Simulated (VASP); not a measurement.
# Ir: results and run times by method

The system is a crystal of composition Ir. A relaxation of cell and atoms at the r²SCAN level (2 atoms, 15×15×15 k mesh) needed 39 min in VASP, with 1 MPI rank on an Intel Xeon Platinum 8259CL (Cascade Lake).

Starting cell: 2 atoms, space group Fd-3m, edges of 3.726 Å, angles of 60°, 18.30 Å³ per atom. Relaxations of cell and atoms, run with VASP 6.6.1. Settings: no spin polarisation. Each one ran with 1 MPI rank on an Intel Xeon Platinum 8259CL (Cascade Lake).

| Method | Basis | k mesh | Relaxed volume (Å³/atom) | Gap (eV) | Wall time |
| --- | --- | --- | --- | --- | --- |
| LDA | PAW (Ir), 500 eV | 7×7×7 | 20.55 | none | 30 s |
| PBE | PAW (Ir), 600 eV | 15×15×15 | 21.53 | none | 6.3 min |
| r²SCAN | PAW (Ir), 550 eV | 15×15×15 | 21.11 | none | 39 min |

No ratio to PBE is drawn for r²SCAN, since the runs differ in settings. The time of r²SCAN includes a first relaxation with PBE, which took 8.9 min.

Each step of the r²SCAN run was launched with `mpirun -np 1 vasp_std > vasp.out`.

Each time is the wall time of a single run on a host shared with other jobs, which makes it rough. The results hold for the settings shown, and need not be converged.
